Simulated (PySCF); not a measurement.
# How long does CCSD(T) take for CH3F2GaO?

CH3F2GaO has 8 atoms, and is taken here as neutral and with spin multiplicity 1. A run at the CCSD(T)/def2-TZVP level (190 basis functions) needed 9.8 min in PySCF, on 4 threads of an Intel Xeon Platinum 8259CL (Cascade Lake). Every run below took under ten minutes.

Neighbour distances: Ga–F 1.73 to 1.74 Å, Ga–O 1.75 Å, C–O 1.42 Å, C–H 1.09 Å. Single points, computed with PySCF 2.14.0. Settings: def2-TZVPP (214 functions); density fitting. Hardware for each run: 2 threads of an AMD EPYC 9R45 (Zen 5).

| Method | Energy (hartree) | HOMO–LUMO gap (eV) | Dipole (D) | Wall time | Notes |
| --- | --- | --- | --- | --- | --- |
| PBE-D4 | −2239.30268 | 4.49 | 2.22 | 9.6 s |  |
| SVWN5 | −2234.73158 | 4.33 | 2.35 | 7.5 s |  |
| r²SCAN-D4 | −2239.76257 | 5.14 | 2.25 | 14 s |  |
| B3LYP-D4 | −2239.97270 | 6.45 | 2.29 | 6.0 s |  |
| PBE0-D4 | −2239.34245 | 7.07 | 2.25 | 6.0 s |  |
| ωB97M-V | −2239.71897 | 11.41 | 2.22 | 40 s |  |
| PBE-QIDH | −2238.85184 | – | – | 6.3 s | 18 frozen orbitals |

At the same numerical settings on the same kind of machine, r²SCAN-D4 took about 1.5 times as long as PBE-D4, ωB97M-V about 4.2 times and PBE-QIDH about 0.66 times. A ratio under one can come from fewer iterations or a quieter host.

Another geometry was used too. Neighbour distances: Ga–F 1.73 to 1.74 Å, Ga–O 1.75 Å, C–O 1.42 Å, C–H 1.09 to 1.10 Å. Single points, run with PySCF 2.14.0. Settings: density fitting. Each run used 4 threads of an Intel Xeon Platinum 8259CL (Cascade Lake).

| Method | Basis | Energy (hartree) | Correlation energy (hartree) | Wall time | Notes |
| --- | --- | --- | --- | --- | --- |
| MP2 | def2-TZVPP (214 functions) | −2237.97947 | −1.13255 | 3.9 s | 13 frozen orbitals |
| CCSD(T) | def2-TZVP (190 functions) | −2238.01360 | −1.16775 | 9.8 min | 13 frozen orbitals |

No cost ratio is given, since the runs differ in settings.

The CCSD(T)/def2-TZVP run was launched with `python input.py`.

Times are wall-clock times, each measured once on a host shared with other jobs, which makes it rough. Results belong to these settings; their convergence is not shown here.
